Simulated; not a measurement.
# How long does CCSD(T) take for C2H8O2Sn?

C2H8O2Sn (SMILES C[CH2][Sn-]([OH])[OH2+]) has 13 atoms, and is taken here as neutral and with spin multiplicity 1. A run at the CCSD(T)/def2-SVP level (122 basis functions) needed 26 s, on 2 threads of an Arm Neoverse V2.

Neighbour distances include: Sn–O 2.11 to 2.43 Å, Sn–C 2.26 Å, C–C 1.53 Å, O–H 0.97 to 1.00 Å. Single points, run with an electronic-structure code. Settings: core potential. Each run used 2 threads of an Arm Neoverse V2.

| Method | Basis | Energy (hartree) | Correlation energy (hartree) | HOMO–LUMO gap (eV) | Dipole (D) | Wall time | Notes |
| --- | --- | --- | --- | --- | --- | --- | --- |
| PBE0 | def2-SVPD (182 functions) | −445.39157 | – | 4.81 | 2.53 | 6.3 s | also forces |
| MP2 | def2-TZVPP (286 functions) | −444.77238 | −1.18886 | – | – | 8.4 s | 8 frozen orbitals |
| CCSD(T) | def2-SVP (122 functions) | −444.16062 | −0.86404 | – | – | 26 s | 8 frozen orbitals |

No ratio to PBE0/def2-SVPD is drawn for MP2/def2-TZVPP or CCSD(T)/def2-SVP, since the runs differ in settings.

Another geometry was used too. Neighbour distances include: Sn–O 2.09 to 2.52 Å, Sn–C 2.33 Å, C–C 1.53 Å, O–H 0.95 to 0.96 Å. Single point, run with an electronic-structure code. Settings: def2-SVP (122 functions); no search from other starts; core potential. r²SCAN-D4 took 2.1 s on 2 threads of an Arm Neoverse V2. Result: energy −445.56285 hartree.

The CCSD(T)/def2-SVP run was launched with `dft run input.yaml --threads 2 --pin off --max-ram 4350MiB --events-out events.jsonl --progress --plain --runs-dir runs`.

Each time is the wall time of a single run on a host shared with other jobs, which makes it rough. The program was a development build of December 2026, and later builds may differ in speed. Unless noted, its times include a search for a lower state from other starts. Results belong to these settings; their convergence is not shown here.
